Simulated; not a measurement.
# What PBEsol and r²SCAN cost for KFeCl3

The system is a crystal of composition KFeCl3. A run at the r²SCAN+U level (20 atoms, 3×7×2 k mesh) needed 24 s, on 6 threads of an Intel Xeon Platinum 8488C (Sapphire Rapids). Every run below took under five minutes.

Cell: 20 atoms, space group Pnma, edges of 8.712, 3.845 and 14.150 Å, angles of 90°, 23.70 Å³ per atom. Single points with forces and stress, run with an electronic-structure code.

| Method | Basis | k mesh | Gap (eV) | Pressure (GPa) | Largest force (eV/Å) | Net moment (μB) | Wall time | Hardware | Notes |
| --- | --- | --- | --- | --- | --- | --- | --- | --- | --- |
| PBEsol | PAW with unfrozen cores, 260 eV | 4×7×2 | 0.18 | −2.3 | 0.900 | 16.00 | 2.8 min | 8 threads, Arm Neoverse V2 | spin-polarised; also field gradients |
| r²SCAN+U | PAW (an earlier set), 500 eV | 3×7×2 | 3.39 | −4.3 | 1.151 | – | 24 s | 6 threads, Intel Xeon Platinum 8488C (Sapphire Rapids) | U = 3.1 eV on Fe; no spin polarisation |

No cost ratio is given, since the runs differ in hardware and settings. The forces show that the atoms are well away from equilibrium.

The r²SCAN+U run was launched with `dft run input.yaml --threads 6 --pin off --max-ram 14336MiB --backend cpu --events-out ev --progress --plain --runs-dir out`.

Each time is the wall time of a single run on a shared host, where other jobs can slow it. The program was a development build of December 2026, and later builds may differ in speed. With spin, its times can include a search for a lower state. Gaps are read on the k mesh, which can miss the band edges. The results hold for the settings shown, and need not be converged.
